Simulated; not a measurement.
# The cost of calculations on CF3NOTi

CF3NOTi has 7 atoms, and is taken here as neutral and with spin multiplicity 3, which need not be its ground state. A run at the CCSD(T)/def2-SVP level (115 basis functions) finished in 3.0 min, on 2 threads of an Arm Neoverse V2. Every run below took under five minutes.

Neighbour distances: Ti–F 1.76 to 1.89 Å, Ti–N 2.09 Å, C–O 1.16 Å, C–N 1.22 Å. Single points, run with an electronic-structure code. Settings: unrestricted. Hardware for each run: 2 threads of an Arm Neoverse V2.
- MP2 (def2-TZVPP, 250 functions; 11 frozen orbitals): 71 s; energy −1315.95068 hartree, correlation energy −1.64191 hartree
- CCSD(T) (def2-SVP, 115 functions; 11 frozen orbitals): 3.0 min; energy −1314.89968 hartree, correlation energy −1.29363 hartree

No cost ratio is given, since the runs differ in settings.

Another geometry was used too. Neighbour distances: Ti–F 1.73 Å, Ti–N 1.85 Å, C–O 1.16 Å, C–N 1.21 Å. Single point, computed with an electronic-structure code. Settings: def2-SVPD (166 functions); unrestricted. PBE0 took 2.6 min on 2 threads of an Arm Neoverse V2. Result: energy −1316.08033 hartree.

The CCSD(T)/def2-SVP run was launched with `dft run input.yaml --threads 2 --pin off --max-ram 5220MiB --events-out events.jsonl --progress --plain --runs-dir runs`.

Times are wall-clock times, each measured once on a shared host, where other jobs can slow it. The program was a development build of December 2026, and later builds may differ in speed. Unless noted, its times include a search for a lower state from other starts. The results hold for the settings shown, and need not be converged.
